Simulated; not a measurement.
# The cost of calculations on B13N13H30

B13N13H30 has 56 atoms, and is taken here with a charge of +1 and with spin multiplicity 2. A run at the PBE0-D4/def2-TZVP level (986 basis functions) needed 24 s, on one NVIDIA H100 GPU and 2 threads of an AMD EPYC 7R13 (Zen 3). Every run below took under a minute.

Neighbour distances: B–N 1.54 to 1.60 Å, N–H 1.03 Å, B–H 1.22 to 1.23 Å. Single points, run with an electronic-structure code. Settings: def2-TZVP (986 functions); unrestricted; no search from other starts; density fitting. Each one ran with one NVIDIA H100 GPU and 2 threads of an AMD EPYC 7R13 (Zen 3).
- PBE-D4 (started from an earlier run): 18 s; energy −1052.67210 hartree
- PBE0-D4: 24 s; energy −1052.80779 hartree

No cost ratio is given, since the runs differ in settings.

The PBE0-D4 run was launched with `dft run in.yaml --threads 2 --pin off --events-out ev --progress --plain --max-ram 22528MiB --backend cuda --devices 0, --max-vram 18GiB`.

Each time is the wall time of a single run on a shared host, where other jobs can slow it. Other jobs may have used the GPU too. The times of the program are those of a development build of December 2026. Results belong to these settings; their convergence is not shown here.
